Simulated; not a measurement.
# Timings for CuCOCl: PBE and r²SCAN

The system is a crystal of composition CuCOCl. A run at the r²SCAN level (8 atoms, 8×4×6 k mesh) needed 2.5 min, on 2 threads of an Arm Neoverse N1.

Cell: 8 atoms, space group Pmn2_1, edges of 3.662, 8.383 and 5.048 Å, angles of 90°, 19.37 Å³ per atom. Single points with forces and stress, computed with an electronic-structure code. Settings: no spin polarisation. Each run used 2 threads of an Arm Neoverse N1.
- PBE (plane waves to 420 eV with PAW; 12×6×8 mesh; also analysis of states): 13 min; gap 2.36 eV, pressure 0.0 GPa, largest force 0.844 eV/Å
- r²SCAN (plane waves to 500 eV with PAW; 8×4×6 mesh; also Bader charges and fields on a grid): 2.5 min; gap 2.70 eV, pressure −2.4 GPa, largest force 1.796 eV/Å

No cost ratio is given, since the runs differ in settings. The forces show that the atoms are well away from equilibrium.

The r²SCAN run was launched with `dft run input.yaml --threads 2 --pin off --max-ram 4096MiB --backend cpu --events-out ev --progress --plain --runs-dir out`.

Each time is the wall time of a single run on a shared host, where other jobs can slow it. The times of the program are those of a development build of December 2026. Gaps are read on the k mesh, which can miss the band edges. Results belong to these settings; their convergence is not shown here.
